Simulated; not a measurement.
# Timings for MgGe5N: PBE and r²SCAN

The system is a crystal of composition MgGe5N. A run at the r²SCAN level (7 atoms, 12×12×4 k mesh) finished in 71 s, on 1 thread of an Arm Neoverse V1.

Cell: 7 atoms, space group P-6m2, edges of 3.851, 3.851 and 10.081 Å, angles of 90°, 90° and 120°, 18.50 Å³ per atom. Single points with forces and stress, computed with an electronic-structure code. Settings: no spin polarisation. Hardware for each run: 1 thread of an Arm Neoverse V1.

| Method | Basis | k mesh | Gap (eV) | Pressure (GPa) | Largest force (eV/Å) | Wall time |
| --- | --- | --- | --- | --- | --- | --- |
| PBE | PAW, 420 eV | 6×6×2 | none | 0.2 | 0.066 | 8.9 s |
| r²SCAN | PAW, 500 eV | 12×12×4 | none | −2.6 | 0.223 | 71 s |

No ratio is drawn from the two times, since the runs differ in settings.

The r²SCAN run was launched with `dft run input.yaml --threads 1 --pin off --max-ram 2560MiB --backend cpu --events-out ev --progress --plain --runs-dir out`.

Times are wall-clock times, each measured once on a shared host, where other jobs can slow it. The program was a development build of December 2026, and later builds may differ in speed. Results belong to these settings; their convergence is not shown here.
